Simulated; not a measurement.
# What r²SCAN and CCSD(T) cost for GaSi2NH8O2

GaSi2NH8O2 has 14 atoms, and is taken here as neutral and with spin multiplicity 1. A run at the CCSD(T)/def2-SVP level (150 basis functions) needed 66 s, on 2 threads of an Arm Neoverse V1.

Neighbour distances include: Ga–O 1.84 to 2.13 Å, Si–O 1.63 to 1.74 Å, Si–N 1.71 to 1.77 Å, Ga–H 1.56 to 1.57 Å. Single points, run with an electronic-structure code. Each one ran with 2 threads of an Arm Neoverse V1.

| Method | Basis | Energy (hartree) | Correlation energy (hartree) | Wall time | Notes |
| --- | --- | --- | --- | --- | --- |
| MP2 | def2-TZVPP (337 functions) | −2711.43490 | −1.16903 | 20 s | 22 frozen orbitals |
| CCSD(T) | def2-SVP (150 functions) | −2710.56542 | −1.02262 | 66 s | 22 frozen orbitals |

No cost ratio is given, since the runs differ in settings.

Another geometry was used too. Neighbour distances include: Ga–O 1.80 to 2.09 Å, Si–O 1.60 to 1.70 Å, Si–N 1.70 to 1.78 Å, Ga–H 1.54 to 1.55 Å. Single point, run with an electronic-structure code. Settings: def2-SVP (150 functions); no search from other starts. r²SCAN-D4 took 5.1 s on 2 threads of an Arm Neoverse V1. Result: energy −2713.26341 hartree, HOMO–LUMO gap 5.57 eV.

The CCSD(T)/def2-SVP run was launched with `dft run input.yaml --threads 2 --pin off --max-ram 6090MiB --events-out events.jsonl --progress --plain --runs-dir runs`.

Times are wall-clock times, each measured once on a shared host, where other jobs can slow it. The times of the program are those of a development build of December 2026. Unless noted, its times include a search for a lower state from other starts. The results hold for the settings shown, and need not be converged.
